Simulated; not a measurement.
# The cost of calculations on C5H9NO

C5H9NO (SMILES NC1CCC(=O)C1) has 16 atoms, and is taken here as neutral and with spin multiplicity 1. A run at the CCSD(T)/def2-SVP level (143 basis functions) took 60 s, on 2 threads of an Arm Neoverse V2. Every run below took under five minutes.

Neighbour distances include: C–O 1.21 Å, C–N 1.45 Å, C–C 1.53 to 1.56 Å, N–H 1.03 Å. Single points, computed with an electronic-structure code. Each one ran with 2 threads of an Arm Neoverse V2.
- PBE0 (def2-SVPD, 215 functions; also forces): 9.9 s; energy −325.33521 hartree, HOMO–LUMO gap 6.35 eV, dipole 3.74 D
- MP2 (def2-TZVPP, 343 functions; 7 frozen orbitals): 17 s; energy −325.28587 hartree, correlation energy −1.27390 hartree
- CCSD(T) (def2-SVP, 143 functions; 7 frozen orbitals): 60 s; energy −324.77692 hartree, correlation energy −1.13318 hartree

No ratio to PBE0/def2-SVPD is drawn for MP2/def2-TZVPP or CCSD(T)/def2-SVP, since the runs differ in settings.

Another geometry was used too. Neighbour distances include: C–O 1.20 Å, C–N 1.45 Å, C–C 1.51 to 1.54 Å, N–H 1.01 Å. Single point, run with an electronic-structure code. Settings: def2-SVP (143 functions); no search from other starts. r²SCAN-D4 took 3.6 s on 2 threads of an Arm Neoverse V2. Result: energy −325.49285 hartree, HOMO–LUMO gap 4.13 eV.

The CCSD(T)/def2-SVP run was launched with `dft run input.yaml --threads 2 --pin off --max-ram 5220MiB --events-out events.jsonl --progress --plain --runs-dir runs`.

Each time is the wall time of a single run on a host shared with other jobs, which makes it rough. The program was a development build of December 2026, and later builds may differ in speed. Unless noted, its times include a search for a lower state from other starts. The results hold for the settings shown, and need not be converged.
